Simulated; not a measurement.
# C3H10BGaGeSe: results and run times by method

C3H10BGaGeSe has 17 atoms, and is taken here as neutral and with spin multiplicity 1. A run at the CCSD(T)/def2-TZVPP level (408 basis functions) finished in 34 s, on one NVIDIA H100 GPU and 4 threads of an AMD EPYC 7R13 (Zen 3).

Neighbour distances include: Ge–Se 2.43 Å, Ga–Se 2.68 Å, C–Se 1.96 Å, Ge–C 1.95 Å. Single points, run with an electronic-structure code. Each run used one NVIDIA H100 GPU and 4 threads of an AMD EPYC 7R13 (Zen 3).

| Method | Basis | Energy (hartree) | Correlation energy (hartree) | HOMO–LUMO gap (eV) | Dipole (D) | Wall time | Notes |
| --- | --- | --- | --- | --- | --- | --- | --- |
| LDA | def2-TZVPP (408 functions) | −6537.56633 | – | 1.93 | – | 7.0 s |  |
| revPBE-D4 | def2-TZVPP (408 functions) | −6548.11058 | – | 2.14 | – | 4.2 s |  |
| B97M-V | def2-TZVPP (408 functions) | −6547.43237 | – | 2.53 | – | 5.5 s |  |
| r²SCAN-D4 | def2-TZVPP (408 functions) | −6548.49037 | – | 2.55 | 3.30 | 9.0 s | also forces |
| HSE06-D4 | def2-TZVPP (408 functions) | −6547.62990 | – | 3.26 | – | 6.5 s |  |
| PBE0-D4 | def2-TZVPP (408 functions) | −6547.63731 | – | 4.03 | – | 5.5 s |  |
| r²SCAN0-D4 | def2-TZVPP (408 functions) | −6548.42600 | – | 4.33 | – | 6.5 s |  |
| PBE-QIDH | def2-TZVPP (408 functions) | −6546.62047 | – | – | – | 12 s | 31 frozen orbitals |
| MP2 | def2-QZVPP (795 functions) | −6544.93678 | −2.22490 | – | – | 15 s | 31 frozen orbitals |
| RPA@PBE | def2-TZVPP (408 functions) | −6544.68337 | −2.22835 | – | – | 8.5 s | 31 frozen orbitals |
| CCSD(T) | def2-TZVPP (408 functions) | −6544.05988 | −1.48289 | – | – | 34 s | 31 frozen orbitals |

No ratio to LDA/def2-TZVPP is drawn for the higher levels, because of different settings or a GPU on a shared host.

The CCSD(T)/def2-TZVPP run was launched with `dft run in.yaml --threads 4 --pin off --events-out ev --progress --plain --max-ram 66560MiB --backend cuda --devices 0, --max-vram 37GiB`.

Each time is the wall time of a single run on a host shared with other jobs, which makes it rough. Other jobs may have used the GPU too. The program was a development build of December 2026, and later builds may differ in speed. Unless noted, its times include a search for a lower state from other starts. The results hold for the settings shown, and need not be converged.
